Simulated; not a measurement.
# The cost of calculations on CH6B2GeS

CH6B2GeS (SMILES SB[B]1[CH2][GeH2]1) has 11 atoms, and is taken here as neutral and with spin multiplicity 1. A run at the CCSD(T)/def2-TZVPP level (267 basis functions) needed 2.5 min, on 4 threads of an Intel Xeon Platinum 8259CL (Cascade Lake). Every run below took under five minutes.

Neighbour distances include: Ge–C 2.17 Å, B–Ge 2.00 Å, B–S 1.78 Å, B–C 1.48 Å. Single points, computed with an electronic-structure code. Each one ran with 4 threads of an Intel Xeon Platinum 8259CL (Cascade Lake).

| Method | Basis | Energy (hartree) | Correlation energy (hartree) | HOMO–LUMO gap (eV) | Dipole (D) | Wall time | Notes |
| --- | --- | --- | --- | --- | --- | --- | --- |
| BLYP-D4 | def2-TZVPP (267 functions) | −2566.63160 | – | 3.12 | – | 2.6 s |  |
| revPBE-D4 | def2-TZVPP (267 functions) | −2566.38245 | – | 3.14 | – | 2.5 s |  |
| B97M-V | def2-TZVPP (267 functions) | −2566.15314 | – | 3.51 | – | 9.5 s |  |
| r²SCAN-D4 | def2-TZVPP (267 functions) | −2566.51849 | – | 3.46 | 0.80 | 5.5 s | also forces |
| HSE06-D4 | def2-TZVPP (267 functions) | −2566.08150 | – | 4.10 | – | 4.5 s |  |
| PBE0-D4 | def2-TZVPP (267 functions) | −2566.09511 | – | 4.86 | – | 4.1 s |  |
| r²SCAN0-D4 | def2-TZVPP (267 functions) | −2566.48720 | – | 5.06 | – | 6.5 s |  |
| PBE-QIDH | def2-TZVPP (267 functions) | −2565.65415 | – | – | – | 7.5 s | 17 frozen orbitals |
| MP2 | def2-QZVPP (510 functions) | −2564.77761 | −1.10597 | – | – | 31 s | 17 frozen orbitals |
| RPA@PBE | def2-TZVPP (267 functions) | −2564.90309 | −1.35933 | – | – | 6.0 s | 17 frozen orbitals |
| CCSD(T) | def2-TZVPP (267 functions) | −2564.50758 | −0.89266 | – | – | 2.5 min | 17 frozen orbitals |

On like hardware and at like settings, PBE-QIDH/def2-TZVPP took about 2.9 times as long as BLYP-D4/def2-TZVPP, RPA@PBE/def2-TZVPP about 2.3 times and CCSD(T)/def2-TZVPP about 58 times. No ratio to BLYP-D4/def2-TZVPP is drawn for r²SCAN-D4/def2-TZVPP or MP2/def2-QZVPP, since the runs differ in settings.

The CCSD(T)/def2-TZVPP run was launched with `dft run in.yaml --threads 4 --pin off --events-out ev --progress --plain --max-ram 10444MiB`.

Each time is the wall time of a single run on a shared host, where other jobs can slow it. The times of the program are those of a development build of December 2026. Unless noted, its times include a search for a lower state from other starts. Results belong to these settings; their convergence is not shown here.
